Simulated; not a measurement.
# Timings for C2H5MgSi: HF and r²SCAN

C2H5MgSi has 9 atoms, and is taken here with a charge of +1 and with spin multiplicity 1. A run at the r²SCAN-D4/def2-SVP level (89 basis functions) took 1.9 s, on 2 threads of an Arm Neoverse V2.

Neighbour distances: Mg–Si 2.48 Å, C–C 1.33 Å, Si–H 1.53 Å, C–H 1.08 to 1.09 Å. No bond of normal length joins C2H4 and MgSiH, which come within 2.84 Å. Single points, run with an electronic-structure code. Each run used 2 threads of an Arm Neoverse V2.
- r²SCAN-D4 (def2-SVP, 89 functions; no search from other starts): 1.9 s; energy −568.10336 hartree
- HF (STO-3G, 33 functions): 0.10 s; energy −560.17182 hartree

No cost ratio is given, since the runs differ in settings.

The r²SCAN-D4/def2-SVP run was launched with `dft run input.yaml --threads 2 --pin off --max-ram 4350MiB --events-out events.jsonl --progress --plain --runs-dir runs`.

Times are wall-clock times, each measured once on a shared host, where other jobs can slow it. The program was a development build of December 2026, and later builds may differ in speed. Unless noted, its times include a search for a lower state from other starts. The results hold for the settings shown, and need not be converged.
